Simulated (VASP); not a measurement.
# The cost of calculations on Hf3F

The system is a slab of composition Hf3F. A run at the r²SCAN level (4 atoms, 8×8×1 k mesh) needed 11 min in VASP, with 1 MPI rank on an AMD EPYC (Zen 5).

Cell: 4 atoms, edges of 3.070, 3.070 and 20.281 Å, angles of 90°, 90° and 109.5°. Single point with forces and stress, computed with VASP 6.6.1. Settings: plane waves to 520 eV with PAW (F, Hf_pv); a 9×9×1 k mesh; no spin polarisation. PBE took 3.8 min with 1 MPI rank on an AMD EPYC (Zen 5). Result: no gap, largest force 0.350 eV/Å.

Another structure of this composition: 4 atoms, edges of 3.167, 3.167 and 19.616 Å, angles of 90°. Single point with forces and stress, run with VASP 6.6.1. Settings: plane waves to 580 eV with PAW (F, Hf_pv); an 8×8×1 k mesh; no spin polarisation. r²SCAN took 11 min with 1 MPI rank on an AMD EPYC (Zen 5). Result: no gap, largest force 0.999 eV/Å.

The forces show that the atoms are well away from equilibrium. The time of r²SCAN includes a first step with PBE, which took 2.9 min.

Each step of the r²SCAN run was launched with `mpirun -np 1 vasp_std > vasp.out`.

Times are wall-clock times, each measured once on a shared host, where other jobs can slow it. The results hold for the settings shown, and need not be converged.
